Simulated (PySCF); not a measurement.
# Timings for C4H6F2O2: BLYP and PBE0

C4H6F2O2 (SMILES FC(F)OC1CCO1) has 14 atoms, and is taken here as neutral and with spin multiplicity 1. An NMR calculation at the PBE0/pcSseg-1 level (166 basis functions) took 24 s in PySCF, on 1 thread of an Arm Neoverse V1.

Neighbour distances: C–F 1.34 to 1.36 Å, C–O 1.35 to 1.44 Å, C–C 1.53 Å, C–H 1.08 to 1.10 Å. NMR calculations with field gradients, computed with PySCF 2.14.0 (with in-house routines). Settings: density fitting. Hardware for each run: 1 thread of an Arm Neoverse V1.

| Method | Basis | Mean C shielding (ppm) | Mean H shielding (ppm) | HOMO–LUMO gap (eV) | Wall time | Notes |
| --- | --- | --- | --- | --- | --- | --- |
| BLYP | 6-31G (84 functions) | 112.0 | 28.27 | 7.25 | 14 s |  |
| PBE0 | 6-31G (84 functions) | 122.0 | 28.26 | 10.06 | 8.1 s |  |
| PBE0 | pcSseg-1 (166 functions) | 105.2 | 27.04 | 9.61 | 24 s | also fields on a grid |

On like hardware and at like settings, PBE0/6-31G took about 0.59 times as long as BLYP/6-31G. A ratio under one can come from fewer iterations or a quieter host. No ratio to BLYP/6-31G is drawn for PBE0/pcSseg-1, since the runs differ in settings.

Times are wall-clock times, each measured once on a host shared with other jobs, which makes it rough. The results hold for the settings shown, and need not be converged.
